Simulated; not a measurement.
# The cost of calculations on C4H13NO

C4H13NO (SMILES C[N+](C)(C)C.[OH-]) has 19 atoms, and is taken here as neutral and with spin multiplicity 1. A run at the CCSD(T)/def2-SVP level (149 basis functions) finished in 29 s, on 4 threads of an Arm Neoverse V2, building on an earlier run.

Neighbour distances: C–N 1.48 to 1.51 Å, O–H 0.96 Å, C–H 1.10 to 1.14 Å. No bond of normal length joins C4H12N and HO, which come within 1.73 Å. Single points, run with an electronic-structure code. Settings: no search from other starts; started from an earlier run. Each one ran with 4 threads of an Arm Neoverse V2.

| Method | Basis | Energy (hartree) | Correlation energy (hartree) | HOMO–LUMO gap (eV) | Dipole (D) | Wall time | Notes |
| --- | --- | --- | --- | --- | --- | --- | --- |
| PBE-D4 | def2-TZVP (264 functions) | −289.88154 | – | 3.18 | 6.20 | 3.1 s | also forces |
| r²SCAN-D4 | def2-TZVP (264 functions) | −290.07640 | – | 4.04 | – | 4.5 s |  |
| HF | def2-TZVP (264 functions) | −288.34022 | – | 11.89 | – | 1.7 s |  |
| B3LYP-D4 | def2-TZVP (264 functions) | −290.27958 | – | 4.89 | – | 3.4 s |  |
| BHLYP-D4 | def2-TZVP (264 functions) | −290.07329 | – | 7.53 | – | 3.3 s |  |
| PBE0-D4 | def2-TZVP (264 functions) | −289.90964 | – | 5.46 | – | 3.5 s |  |
| MP2 | def2-TZVP (264 functions) | −289.52071 | −1.18049 | – | – | 3.5 s | 6 frozen orbitals |
| RPA@PBE | def2-TZVP (264 functions) | −290.19568 | −1.92355 | – | – | 7.0 s | 6 frozen orbitals |
| CCSD(T) | def2-SVP (149 functions) | −289.09597 | −1.08277 | – | – | 29 s | 6 frozen orbitals |

No ratio to PBE-D4/def2-TZVP is drawn for the higher levels, since the runs differ in settings.

The CCSD(T)/def2-SVP run was launched with `dft run in.yaml --threads 4 --pin off --events-out ev --progress --plain --max-ram 4787MiB`.

Times are wall-clock times, each measured once on a host shared with other jobs, which makes it rough. The times of the program are those of a development build of December 2026. Results belong to these settings; their convergence is not shown here.
